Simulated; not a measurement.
# CH2BGaN at 2 levels of theory: results, times and hardware

CH2BGaN (SMILES B=[C]1[NH][Ga]1) has 6 atoms, and is taken here as neutral and with spin multiplicity 2. A run at the r²SCAN-D4/def2-SVP level (84 basis functions) needed 3.3 s, on 2 threads of an Intel Xeon at 2.7 GHz. Every run below took under ten seconds.

Neighbour distances include: Ga–N 1.99 Å, Ga–C 2.34 Å, C–N 1.34 Å, B–C 1.36 Å. Single points, computed with an electronic-structure code. Settings: unrestricted. Each run used 2 threads of an Intel Xeon at 2.7 GHz.
- r²SCAN-D4 (def2-SVP, 84 functions; no search from other starts): 3.3 s; energy −2043.27276 hartree
- HF (STO-3G, 35 functions): 6.6 s; energy −2017.53944 hartree

No ratio is drawn from the two times, since the runs differ in settings. ⟨S²⟩ of the unrestricted determinant reaches 1.89, against 0.75 for a pure spin state.

The r²SCAN-D4/def2-SVP run was launched with `dft run input.yaml --threads 2 --pin off --max-ram 4350MiB --events-out events.jsonl --progress --plain --runs-dir runs`.

Each time is the wall time of a single run on a host shared with other jobs, which makes it rough. The program was a development build of December 2026, and later builds may differ in speed. Unless noted, its times include a search for a lower state from other starts. Results belong to these settings; their convergence is not shown here.
